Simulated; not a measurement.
# How long does CCSD(T) take for Be2S2?

Be2S2 has 4 atoms, and is taken here with a charge of −1 and with spin multiplicity 2. A run at the CCSD(T)/def2-TZVPPD level (146 basis functions) took 32 s, on 4 threads of an Arm Neoverse V2, building on an earlier run. Every run below took under a minute.

Neighbour distances: S–S 2.13 Å, Be–S 2.10 to 2.11 Å. Single points, run with an electronic-structure code. Settings: unrestricted; no search from other starts; started from an earlier run. Each one ran with 4 threads of an Arm Neoverse V2.

| Method | Basis | Energy (hartree) | Correlation energy (hartree) | Wall time | Notes |
| --- | --- | --- | --- | --- | --- |
| PBE-D4 | def2-TZVPD (136 functions) | −825.53150 | – | 1.4 s | also forces |
| B97M-V | def2-TZVPD (136 functions) | −825.75937 | – | 4.4 s |  |
| r²SCAN-D4 | def2-TZVPD (136 functions) | −825.85226 | – | 3.4 s |  |
| PBE0-D4 | def2-TZVPD (136 functions) | −825.59628 | – | 1.1 s |  |
| r²SCAN0-D4 | def2-TZVPD (136 functions) | −825.83878 | – | 7.0 s |  |
| CCSD(T) | def2-TZVPPD (146 functions) | −824.91199 | −0.55657 | 32 s | 10 frozen orbitals |

No ratio to PBE-D4/def2-TZVPD is drawn for the higher levels, since the runs differ in settings. The highest filled level lies above zero in at least one run, where the extra charge is then held only by the finite basis. ⟨S²⟩ of the unrestricted determinant reaches 1.27, against 0.75 for a pure spin state. The T1 diagnostic reaches 0.084, so coupled cluster is less dependable here than usual.

The CCSD(T)/def2-TZVPPD run was launched with `dft run in.yaml --threads 4 --pin off --events-out ev --progress --plain --max-ram 3916MiB`.

Each time is the wall time of a single run on a shared host, where other jobs can slow it. The times of the program are those of a development build of December 2026. The results hold for the settings shown, and need not be converged.
